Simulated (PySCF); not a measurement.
# The cost of calculations on C6H7O3P

C6H7O3P (SMILES COC(=O)c1pcoc1C) has 17 atoms, and is taken here as neutral and with spin multiplicity 1. An NMR calculation at the PBE0/pcSseg-1 level (212 basis functions) took 34 s in PySCF, on 1 thread of an Arm Neoverse V2. Every run below took under a minute.

Neighbour distances: C–P 1.70 to 1.79 Å, C–O 1.21 to 1.41 Å, C–C 1.37 to 1.48 Å, C–H 1.09 to 1.10 Å. NMR calculations, run with PySCF 2.14.0 (with in-house routines). Settings: pcSseg-1 (212 functions); density fitting. Each run used 1 thread of an Arm Neoverse V2.
- PBE0 (continuum solvent, tetrahydrofuran): 34 s; mean C shielding 61.8 ppm, mean H shielding 27.08 ppm, HOMO–LUMO gap 5.80 eV
- ωB97X-D: 45 s; mean C shielding 61.3 ppm, mean H shielding 27.34 ppm, HOMO–LUMO gap 9.35 eV

No ratio is drawn from the two times, since the runs differ in settings.

Each time is the wall time of a single run on a shared host, where other jobs can slow it. Results belong to these settings; their convergence is not shown here.
